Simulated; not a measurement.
The cost of calculations on C2HPSi

C2HPSi (SMILES C1=C2P[Si]=12) has 5 atoms, and is taken here as neutral and with spin multiplicity 1. A run at the r²SCAN-D4/def2-SVP level (69 basis functions) took 0.95 s, on 1 thread of an Intel Xeon 6975P-C (Granite Rapids). Every run below took under ten seconds.

Neighbour distances include: Si–P 2.39 Å, C–P 1.75 Å, Si–C 1.98 to 2.02 Å, C–C 1.29 Å. Single points, run with an electronic-structure code. Each one ran with 1 thread of an Intel Xeon 6975P-C (Granite Rapids).

Method     Basis                    Energy (hartree)  HOMO–LUMO gap (eV)  Wall time  Notes
r²SCAN-D4  def2-SVP (69 functions)  −707.16251        2.30                0.95 s     no search from other starts
HF         STO-3G (29 functions)    −697.71521        –                   0.12 s

No ratio is drawn from the two times, since the runs differ in settings.

The r²SCAN-D4/def2-SVP run was launched with:
    dft run input.yaml --threads 1 --pin off --max-ram 2610MiB --events-out events.jsonl --progress --plain --runs-dir runs

Each time is the wall time of a single run on a shared host, where other jobs can slow it. The times of the program are those of a development build of December 2026. Unless noted, its times include a search for a lower state from other starts. The results hold for the settings shown, and need not be converged.
